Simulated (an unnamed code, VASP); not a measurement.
Cd16Se15: results and run times by method

The system is a supercell of composition Cd16Se15.

Cell: 31 atoms, edges of 8.680, 8.680 and 14.156 Å, angles of 90°, 90° and 120°, 29.80 Å³ per atom. Single points with forces, computed with the unnamed code. Settings: no spin polarisation. Hardware for each run: one NVIDIA H100 GPU and 2 threads of an AMD EPYC 7R13 (Zen 3).

Method  Basis                         k mesh         Gap (eV)  Largest force (eV/Å)  Wall time
LDA     PAW (an earlier set), 420 eV  1×1×1 shifted  1.90      0.220                 2.2 s
PBE     PAW (an earlier set), 420 eV  2×2×2 shifted  1.68      0.169                 3.4 s
r²SCAN  PAW (an earlier set), 500 eV  1×1×1 shifted  2.34      0.055                 2.3 s

No ratio to PBE is drawn for r²SCAN, since the runs differ in settings.

Cell: 31 atoms, edges of 8.680, 8.680 and 14.156 Å, angles of 90°, 90° and 120°, 29.80 Å³ per atom. Its atoms' positions may differ from those above. Single points with forces and stress, computed with VASP 6.6.1. Settings: a 1×1×1 k mesh; no spin polarisation.

Method   Basis                 Gap (eV)  Pressure (GPa)  Largest force (eV/Å)  Hardware                      Notes
PBE      PAW (Cd, Se), 400 eV  1.13      1.2             0.029                 1 MPI rank, Intel Xeon
r²SCANh  PAW (Cd, Se), 440 eV  2.19      −0.6            0.088                 1 MPI rank, AMD EPYC (Zen 5)  PRECFOCK = Fast; also fields on a grid

Each step of the r²SCANh run was launched with:
    mpirun -np 1 vasp_gam > vasp.out

Each time is the wall time of a single run on a host shared with other jobs, which makes it rough. Other jobs may have used the GPU too. The unnamed code was a development build of December 2026, and later builds may differ in speed. Gaps lie between the cell's highest filled and lowest empty level on the k mesh. The 1×1×1 mesh is coarse, and a denser one would cost more. The results hold for the settings shown, and need not be converged.
